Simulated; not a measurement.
# LiSi64: results and run times by method

The system is a supercell of composition LiSi64 with a charge of +2 per cell. A run at the HSE06 level (65 atoms, 1×1×1 shifted k mesh) finished in 20 s, on one NVIDIA GB200 GPU and 8 threads of an Arm Neoverse V2. Every run below took under a minute.

Cell: 65 atoms, edges of 10.866 Å, angles of 90°, 19.74 Å³ per atom. Single points with forces, populations and analysis of states, computed with an electronic-structure code. Settings: a 1×1×1 shifted k mesh; spin-polarised; symmetry off. Each run used one NVIDIA GB200 GPU and 8 threads of an Arm Neoverse V2.

| Method | Basis | Gap (eV) | Largest force (eV/Å) | Net moment (μB) | Wall time |
| --- | --- | --- | --- | --- | --- |
| r²SCAN | PAW, 500 eV | 0.07 | 0.039 | 0.96 | 4.7 s |
| HSE06 | PAW, 420 eV | – | 0.066 | – | 20 s |

No cost ratio is given, since the runs differ in settings. At one k point in this cell, the results of HSE06 may be off.

The HSE06 run was launched with `dft run in.yaml --threads 8 --pin off --max-ram 118750MiB --runs-dir r --events-out ev --progress --plain --backend cuda --devices 0, --max-vram 170GiB`.

Each time is the wall time of a single run on a host shared with other jobs, which makes it rough. Other jobs may have used the GPU too. The program was a development build of December 2026, and later builds may differ in speed. With spin, its times can include a search for a lower state. Gaps lie between the cell's highest filled and lowest empty level on the k mesh. The results hold for the settings shown, and need not be converged.
